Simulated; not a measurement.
# The cost of calculations on C4H6F2O2

C4H6F2O2 (SMILES FC1(F)OCCCO1) has 14 atoms, and is taken here as neutral and with spin multiplicity 1. A run at the CCSD(T)/def2-SVP level (142 basis functions) needed 35 s, on 4 threads of an Arm Neoverse V2. Every run below took under a minute.

Neighbour distances: C–F 1.34 to 1.37 Å, C–O 1.36 to 1.44 Å, C–C 1.52 to 1.53 Å, C–H 1.10 Å. Single points, computed with an electronic-structure code. Hardware for each run: 4 threads of an Arm Neoverse V2.
- MP2 (def2-TZVPP, 332 functions; 8 frozen orbitals): 7.5 s; energy −505.40420 hartree, correlation energy −1.61844 hartree
- CCSD(T) (def2-SVP, 142 functions; 8 frozen orbitals): 35 s; energy −504.53453 hartree, correlation energy −1.35079 hartree

No cost ratio is given, since the runs differ in settings.

Another geometry was used too. Neighbour distances: C–F 1.34 to 1.38 Å, C–O 1.34 to 1.44 Å, C–C 1.52 to 1.53 Å, C–H 1.09 to 1.10 Å. Single point, computed with an electronic-structure code. Settings: def2-SVP (142 functions); no search from other starts. r²SCAN-D4 took 1.8 s on 4 threads of an Arm Neoverse V2. Result: energy −505.54579 hartree.

The CCSD(T)/def2-SVP run was launched with `dft run input.yaml --threads 4 --pin off --max-ram 7830MiB --events-out events.jsonl --progress --plain --runs-dir runs`.

Times are wall-clock times, each measured once on a shared host, where other jobs can slow it. The times of the program are those of a development build of December 2026. Unless noted, its times include a search for a lower state from other starts. The results hold for the settings shown, and need not be converged.
